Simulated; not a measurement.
# How long does r²SCAN take for CH4AlGaSn?

CH4AlGaSn has 8 atoms, and is taken here as neutral and with spin multiplicity 1. A run at the r²SCAN-D4/def2-SVP level (110 basis functions) needed 2.4 s, on 2 threads of an Arm Neoverse V1. Every run below took under ten seconds.

Neighbour distances include: Al–Sn 2.80 Å, Sn–C 1.97 Å, Ga–Al 2.97 Å, Ga–C 2.21 Å. Single points, computed with an electronic-structure code. Each run used 2 threads of an Arm Neoverse V1.

| Method | Basis | Energy (hartree) | Wall time | Notes |
| --- | --- | --- | --- | --- |
| r²SCAN-D4 | def2-SVP (110 functions) | −2421.66018 | 2.4 s | no search from other starts; core potential |
| HF | STO-3G (63 functions) | −8142.67311 | 6.9 s |  |

No cost ratio is given, since the runs differ in settings.

The r²SCAN-D4/def2-SVP run was launched with `dft run input.yaml --threads 2 --pin off --max-ram 4350MiB --events-out events.jsonl --progress --plain --runs-dir runs`.

Times are wall-clock times, each measured once on a host shared with other jobs, which makes it rough. The times of the program are those of a development build of December 2026. Unless noted, its times include a search for a lower state from other starts. Results belong to these settings; their convergence is not shown here.
